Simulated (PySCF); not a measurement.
# C3H6O3S at 4 levels of theory: results, times and hardware

C3H6O3S (SMILES C=CS(=O)(=O)OC) has 13 atoms, and is taken here as neutral and with spin multiplicity 1. An NMR calculation at the PBE0/pcSseg-2 level (343 basis functions) needed 37 s in PySCF, on 2 threads of an AMD EPYC 7B13 (Zen 3). Every run below took under a minute.

Neighbour distances include: S–O 1.42 to 1.59 Å, C–S 1.75 Å, C–O 1.43 Å, C–C 1.32 Å. NMR calculations, computed with PySCF 2.14.0 (with in-house routines). Settings: pcSseg-2 (343 functions); density fitting. Each one ran with 2 threads of an AMD EPYC 7B13 (Zen 3).
- KT3: 42 s; mean C shielding 77.6 ppm, mean H shielding 26.58 ppm, HOMO–LUMO gap 5.18 eV
- B97-2: 26 s; mean C shielding 73.6 ppm, mean H shielding 26.49 ppm, HOMO–LUMO gap 7.09 eV
- PBE0 (also field gradients and fields on a grid): 37 s; mean C shielding 72.1 ppm, mean H shielding 26.34 ppm, HOMO–LUMO gap 7.42 eV
- ωB97X-D: 38 s; mean C shielding 71.1 ppm, mean H shielding 26.44 ppm, HOMO–LUMO gap 11.11 eV

On like hardware and at like settings, ωB97X-D took about 0.89 times as long as KT3. A ratio under one can come from fewer iterations or a quieter host. No ratio to KT3 is drawn for PBE0, since the runs differ in settings.

Times are wall-clock times, each measured once on a shared host, where other jobs can slow it. The results hold for the settings shown, and need not be converged.
